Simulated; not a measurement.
# The cost of calculations on BGe2H

BGe2H has 4 atoms, and is taken here with a charge of +1 and with spin multiplicity 2. A run at the CCSDT(Q)/cc-pVTZ level (130 basis functions) finished in 1.7 min, on one NVIDIA H100 GPU and 2 threads of an AMD EPYC 7R13 (Zen 3). Every run below took under five minutes.

Neighbour distances: Ge–Ge 2.28 Å, B–Ge 2.10 Å, Ge–H 1.54 Å. Single points, computed with an electronic-structure code. Settings: cc-pVTZ (130 functions).

| Method | Energy (hartree) | Correlation energy (hartree) | Wall time | Hardware | Notes |
| --- | --- | --- | --- | --- | --- |
| PBE | −4178.41392 | – | 15 s | 1 × NVIDIA H100 + 2 threads, AMD EPYC 7R13 (Zen 3) | unrestricted |
| revPBE | −4178.76405 | – | 8.5 s | 1 × NVIDIA H100 + 2 threads, AMD EPYC 7R13 (Zen 3) | unrestricted |
| r²SCAN | −4179.04095 | – | 17 s | 1 × NVIDIA H100 + 2 threads, AMD EPYC 7R13 (Zen 3) | unrestricted; also forces |
| HF | −4175.67401 | – | 54 s | 1 thread, AMD EPYC 7R13 (Zen 3) | unrestricted |
| B3LYP | −4179.17460 | – | 4.9 s | 1 × NVIDIA H100 + 2 threads, AMD EPYC 7R13 (Zen 3) | unrestricted |
| PBE0 | −4178.51388 | – | 6.5 s | 1 × NVIDIA H100 + 2 threads, AMD EPYC 7R13 (Zen 3) | unrestricted; also forces |
| ωB97M-V | −4178.82845 | – | 21 s | 1 × NVIDIA H100 + 2 threads, AMD EPYC 7R13 (Zen 3) | unrestricted; also forces |
| B2PLYP | −4178.22258 | – | 12 s | 1 × NVIDIA H100 + 2 threads, AMD EPYC 7R13 (Zen 3) | 29 frozen orbitals; unrestricted |
| RPA@PBE | −4176.07343 | −0.48245 | 10 s | 1 × NVIDIA H100 + 2 threads, AMD EPYC 7R13 (Zen 3) | 29 frozen orbitals; unrestricted |
| CCSD(T) | −4175.93958 | −0.28768 | 17 s | 1 × NVIDIA H100 + 2 threads, AMD EPYC 7R13 (Zen 3) | 29 frozen orbitals; restricted open-shell; also forces |
| CCSDT(Q) | −4175.94497 | −0.29307 | 1.7 min | 1 × NVIDIA H100 + 2 threads, AMD EPYC 7R13 (Zen 3) | 29 frozen orbitals; restricted open-shell |

No ratio to PBE is drawn for the higher levels, because of different settings or searches for a lower state. ⟨S²⟩ of the unrestricted determinant reaches 1.66, against 0.75 for a pure spin state. CCSDT(Q) lies 5.39 millihartree below CCSD(T). The T1 diagnostic reaches 0.064, so coupled cluster is less dependable here than usual.

The CCSDT(Q) run was launched with `dft run in.yaml --threads 2 --pin off --events-out ev --progress --plain --max-ram 24576MiB --backend cuda --devices 0, --max-vram 18GiB`.

Times are wall-clock times, each measured once on a shared host, where other jobs can slow it. Other jobs may have used the GPU too. The times of the program are those of a development build of December 2026. Unless noted, its times include a search for a lower state from other starts. Results belong to these settings; their convergence is not shown here.
